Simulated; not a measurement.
# Timings for C5H7ClO3: r²SCAN, CCSD(T) and more

C5H7ClO3 (SMILES C=C(O)OC(=O)CCCl) has 16 atoms, and is taken here as neutral and with spin multiplicity 1. A run at the CCSD(T)/def2-SVP level (165 basis functions) needed 4.3 min, on 2 threads of an Intel Xeon at 2.5 GHz (Skylake/Cascade Lake). Every run below took under five minutes.

Neighbour distances include: C–Cl 1.80 Å, C–O 1.23 to 1.42 Å, C–C 1.35 to 1.52 Å, O–H 1.00 Å. Single points, computed with an electronic-structure code. Each run used 2 threads of an Intel Xeon at 2.5 GHz (Skylake/Cascade Lake).

| Method | Basis | Energy (hartree) | Correlation energy (hartree) | Wall time | Notes |
| --- | --- | --- | --- | --- | --- |
| MP2 | def2-TZVPP (388 functions) | −879.37434 | −1.70462 | 65 s | 13 frozen orbitals |
| CCSD(T) | def2-SVP (165 functions) | −878.48170 | −1.46012 | 4.3 min | 13 frozen orbitals |

No cost ratio is given, since the runs differ in settings.

Another geometry was used too. Neighbour distances include: C–Cl 1.78 Å, C–O 1.21 to 1.40 Å, C–C 1.33 to 1.52 Å, O–H 0.98 Å. Single point, run with an electronic-structure code. Settings: def2-SVP (165 functions); no search from other starts. r²SCAN-D4 took 7.5 s on 2 threads of an Intel Xeon at 2.5 GHz (Skylake/Cascade Lake). Result: energy −879.90181 hartree, HOMO–LUMO gap 4.03 eV.

The CCSD(T)/def2-SVP run was launched with `dft run input.yaml --threads 2 --pin off --max-ram 5220MiB --events-out events.jsonl --progress --plain --runs-dir runs`.

Each time is the wall time of a single run on a host shared with other jobs, which makes it rough. The program was a development build of December 2026, and later builds may differ in speed. Unless noted, its times include a search for a lower state from other starts. Results belong to these settings; their convergence is not shown here.
